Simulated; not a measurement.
# What PBE and r²SCAN cost for CdSiSb2

The system is a crystal of composition CdSiSb2. A run at the r²SCAN level (8 atoms, 6×4×4 k mesh) took 70 s, on 2 threads of an Arm Neoverse V1. Every run below took under five minutes.

Cell: 8 atoms, space group Pmc2_1, edges of 4.324, 7.754 and 7.271 Å, angles of 90°, 30.47 Å³ per atom. Single points with forces, stress and bands on a path, computed with an electronic-structure code. Settings: a 6×4×4 k mesh; no spin polarisation. Each run used 2 threads of an Arm Neoverse V1.
- PBE (plane waves to 420 eV with PAW): 33 s; no gap, pressure 1.4 GPa, largest force 0.046 eV/Å
- r²SCAN (plane waves to 500 eV with PAW): 70 s; no gap, pressure 0.0 GPa, largest force 0.002 eV/Å

No ratio is drawn from the two times, since the runs differ in settings.

Starting cell: 8 atoms, space group Pmc2_1, edges of 4.310, 7.682 and 7.214 Å, angles of 90°, 29.85 Å³ per atom. Relaxation of cell and atoms, run with an electronic-structure code. Settings: plane waves to 500 eV with PAW; a 6×4×4 k mesh; no spin polarisation. r²SCAN+rVV10 took 2.0 min on 4 threads of an Arm Neoverse V1. Result: relaxed volume 30.04 Å³/atom, no gap.

The r²SCAN run was launched with `dft run input.yaml --threads 2 --pin off --max-ram 3686MiB --backend cpu --events-out ev --progress --plain --runs-dir out`.

Times are wall-clock times, each measured once on a shared host, where other jobs can slow it. The times of the program are those of a development build of December 2026. Results belong to these settings; their convergence is not shown here.
